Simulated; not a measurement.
# What HF and r²SCAN cost for CH3ClMg

CH3ClMg has 6 atoms, and is taken here as neutral and with spin multiplicity 1. A run at the r²SCAN-D4/def2-SVP level (65 basis functions) needed 1.5 s, on 2 threads of an Arm Neoverse V1. Every run below took under ten seconds.

Neighbour distances: Mg–Cl 2.86 Å, Mg–C 2.03 Å, Cl–H 1.28 Å. No bond of normal length joins CHClMg, H and H, which come within 0.83 Å. Single points, run with an electronic-structure code. Each one ran with 2 threads of an Arm Neoverse V1.
- r²SCAN-D4 (def2-SVP, 65 functions; no search from other starts): 1.5 s; energy −699.53067 hartree
- HF (STO-3G, 26 functions): 0.18 s; energy −690.39152 hartree

No ratio is drawn from the two times, since the runs differ in settings.

The r²SCAN-D4/def2-SVP run was launched with `dft run input.yaml --threads 2 --pin off --max-ram 5220MiB --events-out events.jsonl --progress --plain --runs-dir runs`.

Each time is the wall time of a single run on a host shared with other jobs, which makes it rough. The times of the program are those of a development build of December 2026. Unless noted, its times include a search for a lower state from other starts. Results belong to these settings; their convergence is not shown here.
